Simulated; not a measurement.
# Timings for SiH2O3Cl: PBE, CCSD(T) and more

SiH2O3Cl (SMILES O[Si]Cl.[O-]O) has 7 atoms, and is taken here with a charge of −1 and with spin multiplicity 1. A run at the CCSD(T)/pcseg-1 level (88 basis functions) took 14 s, on 1 thread of an Intel Xeon at 2.7 GHz. Every run below took under a minute.

Neighbour distances: Si–Cl 2.11 Å, Si–O 1.64 Å, O–O 1.46 Å, O–H 0.96 Å. No bond of normal length joins SiHOCl and HO2, which come within 3.34 Å. Single points, run with an electronic-structure code. Settings: pcseg-1 (88 functions). Hardware for each run: 1 thread of an Intel Xeon at 2.7 GHz.

| Method | Energy (hartree) | Correlation energy (hartree) | Wall time | Notes |
| --- | --- | --- | --- | --- |
| PBE | −975.89356 | – | 7.2 s |  |
| SVWN5 | −972.22867 | – | 3.3 s |  |
| HF | −973.97385 | – | 1.7 s |  |
| B3LYP | −976.48051 | – | 6.3 s |  |
| BHLYP-D3(BJ) | −976.30990 | – | 5.1 s |  |
| ωB97M-V | −976.31905 | – | 22 s |  |
| B2PLYP | −975.95199 | – | 11 s | 13 frozen orbitals |
| MP2 | −974.75461 | −0.78076 | 2.2 s | 13 frozen orbitals |
| RPA@PBE | −975.14063 | −1.25871 | 17 s | 13 frozen orbitals |
| CCSD(T) | −974.80647 | −0.83262 | 14 s | 13 frozen orbitals |

At the same numerical settings on the same kind of machine, MP2 took about 1.3 times as long as HF. No ratio to HF is drawn for the other higher levels, because of different settings or searches for a lower state. MP2 gives 94 % of the correlation energy of CCSD(T).

The CCSD(T) run was launched with `dft run in.yaml --threads 1 --pin off --max-ram 2610MiB --events-out events.jsonl --progress --plain --runs-dir runs`.

Each time is the wall time of a single run on a host shared with other jobs, which makes it rough. The program was a development build of December 2026, and later builds may differ in speed. Unless noted, its times include a search for a lower state from other starts. The results hold for the settings shown, and need not be converged.
